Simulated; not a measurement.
# The cost of calculations on CHS2Si

CHS2Si has 5 atoms, and is taken here as neutral and with spin multiplicity 2. A run at the r²SCAN-D4/def2-SVP level (73 basis functions) needed 2.8 s, on 2 threads of an Intel Xeon Platinum 8259CL (Cascade Lake). Every run below took under ten seconds.

Neighbour distances include: S–S 2.59 Å, Si–S 2.36 Å, C–S 1.81 Å, Si–C 1.89 Å. Single points, computed with an electronic-structure code. Settings: unrestricted. Each one ran with 2 threads of an Intel Xeon Platinum 8259CL (Cascade Lake).

| Method | Basis | Energy (hartree) | Wall time | Notes |
| --- | --- | --- | --- | --- |
| r²SCAN-D4 | def2-SVP (73 functions) | −1124.06387 | 2.8 s | no search from other starts |
| HF | STO-3G (33 functions) | −1109.84308 | 1.6 s |  |

No ratio is drawn from the two times, since the runs differ in settings.

The r²SCAN-D4/def2-SVP run was launched with `dft run input.yaml --threads 2 --pin off --max-ram 4350MiB --events-out events.jsonl --progress --plain --runs-dir runs`.

Times are wall-clock times, each measured once on a host shared with other jobs, which makes it rough. The times of the program are those of a development build of December 2026. Unless noted, its times include a search for a lower state from other starts. The results hold for the settings shown, and need not be converged.
